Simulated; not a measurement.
# What PBE and CCSD(T) cost for CH16OSi9

CH16OSi9 has 27 atoms, and is taken here as neutral and with spin multiplicity 1. A run at the CCSD(T)/def2-TZVP level (444 basis functions) took 36 s, on one NVIDIA H100 GPU and 4 threads of an AMD EPYC 7R13 (Zen 3). Every run below took under a minute.

Neighbour distances include: Si–Si 2.35 to 2.39 Å, Si–O 1.67 Å, C–O 1.40 Å, Si–H 1.50 Å. Single points, computed with an electronic-structure code. Each one ran with one NVIDIA H100 GPU and 4 threads of an AMD EPYC 7R13 (Zen 3).

| Method | Basis | Energy (hartree) | Dipole (D) | Wall time | Notes |
| --- | --- | --- | --- | --- | --- |
| LDA | def2-TZVPP | −2717.22073 | 0.89 | 6.4 s | also forces |
| PBE-D4 | def2-TZVPP | −2727.17609 | 0.91 | 5.1 s | also forces |
| B97M-V | def2-TZVPP | −2727.94894 | 0.98 | 6.6 s | also forces |
| r²SCAN-D4 | def2-TZVPP | −2728.33581 | 0.93 | 6.9 s | also forces |
| B3LYP-D4 | def2-TZVPP | −2728.86279 | 0.95 | 6.4 s | also forces |
| PBE0-D4 | def2-TZVPP | −2727.44148 | 0.92 | 6.6 s | also forces |
| ωB97M-V | def2-TZVPP | −2728.34718 | 0.93 | 9.4 s | also forces |
| B2PLYP | def2-TZVPP | −2727.41124 | – | 7.5 s |  |
| MP2 | def2-TZVPP | −2724.13854 | – | 8.3 s |  |
| CCSD(T) | def2-TZVP (444 functions) | −2724.30933 | – | 36 s |  |

No ratio to PBE-D4/def2-TZVPP is drawn for the higher levels, because of different settings or a GPU on a shared host.

Each time is the wall time of a single run on a host shared with other jobs, which makes it rough. Other jobs may have used the GPU too. The times of the program are those of a development build of December 2026. Unless noted, its times include a search for a lower state from other starts. The results hold for the settings shown, and need not be converged.
